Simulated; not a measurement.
# C3H7Ge at 3 levels of theory: results, times and hardware

C3H7Ge has 11 atoms, and is taken here with a charge of +1 and with spin multiplicity 1. A run at the CCSD(T)/def2-SVP level (109 basis functions) finished in 12 s, on 2 threads of an Arm Neoverse V1. Every run below took under a minute.

Neighbour distances: Ge–C 1.98 to 2.44 Å, C–C 1.36 Å, C–H 1.09 to 1.10 Å. Single points, run with an electronic-structure code. Hardware for each run: 2 threads of an Arm Neoverse V1.
- PBE0 (def2-TZVPD, 228 functions; also forces): 8.1 s; energy −2194.85327 hartree, HOMO–LUMO gap 4.44 eV
- MP2 (def2-TZVPP, 239 functions; 12 frozen orbitals): 8.1 s; energy −2193.53026 hartree, correlation energy −0.72619 hartree
- CCSD(T) (def2-SVP, 109 functions; 12 frozen orbitals): 12 s; energy −2193.08941 hartree, correlation energy −0.68454 hartree

No ratio to PBE0/def2-TZVPD is drawn for MP2/def2-TZVPP or CCSD(T)/def2-SVP, since the runs differ in settings.

The CCSD(T)/def2-SVP run was launched with `dft run input.yaml --threads 2 --pin off --max-ram 4350MiB --events-out events.jsonl --progress --plain --runs-dir runs`.

Times are wall-clock times, each measured once on a host shared with other jobs, which makes it rough. The times of the program are those of a development build of December 2026. Unless noted, its times include a search for a lower state from other starts. The results hold for the settings shown, and need not be converged.
